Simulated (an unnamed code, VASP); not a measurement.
# The cost of calculations on Na3SF

The system is a crystal of composition Na3SF. A run at the HSE06 level (5 atoms, 4×4×4 k mesh) needed 9.3 min in VASP, with 1 MPI rank on an Intel Xeon (Emerald Rapids).

Cell: 5 atoms, space group Pm-3m, edges of 4.453 Å, angles of 90°, 17.66 Å³ per atom. Single points, computed with VASP 6.6.1. Settings: no spin polarisation.
- PBE (plane waves to 520 eV with PAW (F, Na_pv, S); 6×6×6 mesh): 31 s with 1 MPI rank on an Intel Xeon Platinum 8259CL (Cascade Lake); gap 2.35 eV, pressure 0.0 GPa
- RPBE (plane waves to 600 eV with PAW (F, Na_pv, S); 6×6×6 mesh): 43 s with 1 MPI rank on an Intel Xeon Platinum 8481C (Sapphire Rapids); gap 2.58 eV, pressure 2.1 GPa
- HSE06 (plane waves to 520 eV with PAW (F, Na_pv, S); 4×4×4 mesh; PRECFOCK = Fast): 9.3 min with 1 MPI rank on an Intel Xeon (Emerald Rapids); gap 3.40 eV, pressure −1.1 GPa

No ratio to PBE is drawn for HSE06, since the runs differ in hardware and settings. The time of HSE06 includes a first step with PBE, which took 15 s.

Starting cell: 5 atoms, space group Pm-3m, edges of 5.136 Å, angles of 90°, 27.09 Å³ per atom. Relaxation of cell and atoms, computed with the unnamed code. Settings: plane waves to 500 eV with PAW; a 4×4×4 k mesh; no spin polarisation; r²SCAN+rVV10. Result: relaxed volume 27.02 Å³/atom, gap 3.12 eV.

Each step of the HSE06 run was launched with `mpirun -np 1 vasp_std > vasp.out`.

Each time is the wall time of a single run on a host shared with other jobs, which makes it rough. Gaps are read on the k mesh, which can miss the band edges. Results belong to these settings; their convergence is not shown here.
